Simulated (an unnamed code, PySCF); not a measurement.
# HfN3H6 at 14 levels of theory: results, times and hardware

HfN3H6 has 10 atoms, and is taken here as neutral and with spin multiplicity 2. A run at the CCSD(T)/def2-SVP level (104 basis functions) needed 15 s in the unnamed code, on 8 threads of an Arm Neoverse V1.

Neighbour distances: Hf–N 2.05 Å, N–H 1.02 Å. Single points, computed with the unnamed code. Settings: def2-SVP (104 functions); unrestricted; core potential. Each one ran with 8 threads of an Arm Neoverse V1.

| Method | Energy (hartree) | Correlation energy (hartree) | Wall time | Notes |
| --- | --- | --- | --- | --- |
| PBE | −215.64796 | – | 0.86 s |  |
| SVWN5 | −214.34349 | – | 0.50 s |  |
| r²SCAN | −215.75776 | – | 2.3 s |  |
| HF | −214.26777 | – | 0.64 s |  |
| B3LYP | −215.84990 | – | 0.98 s |  |
| PBE0-D4 | −215.62790 | – | 1.0 s |  |
| ωB97M-V | −215.66760 | – | 4.5 s |  |
| B2PLYP | −215.51912 | – | 1.4 s | 3 frozen orbitals |
| MP2 | −215.00105 | −0.73328 | 0.56 s | 3 frozen orbitals |
| RPA@PBE | −215.36422 | −1.14823 | 1.8 s | 3 frozen orbitals |
| CCSD(T) | −215.05505 | −0.78728 | 15 s | 3 frozen orbitals |

No ratio to PBE is drawn for the higher levels, because of different settings or searches for a lower state. MP2 gives 93 % of the correlation energy of CCSD(T).

Another geometry was used too. Neighbour distances: Hf–N 2.04 Å, N–H 1.01 Å. Single points, run with PySCF 2.14.0. Settings: def2-TZVPP (233 functions); unrestricted; density fitting; core potential. Each one ran with 2 threads of an Intel Xeon Platinum 8488C (Sapphire Rapids).

| Method | Energy (hartree) | Correlation energy (hartree) | Notes |
| --- | --- | --- | --- |
| PBE-D4 | −215.87437 | – |  |
| r²SCAN-D4 | −215.98278 | – |  |
| ωB97M-V | −215.89532 | – |  |
| PBE-QIDH | −215.73565 | – | 3 frozen orbitals |
| MP2 | −215.45340 | −0.96159 | 3 frozen orbitals |

The CCSD(T)/def2-SVP run was launched with `dft run run.yaml --threads 8 --pin off --max-ram 17400MiB --events-out events.jsonl --progress --plain --runs-dir runs`.

Times are wall-clock times, each measured once on a host shared with other jobs, which makes it rough. The unnamed code was a development build of December 2026, and later builds may differ in speed. Unless noted, its times include a search for a lower state from other starts. Results belong to these settings; their convergence is not shown here.
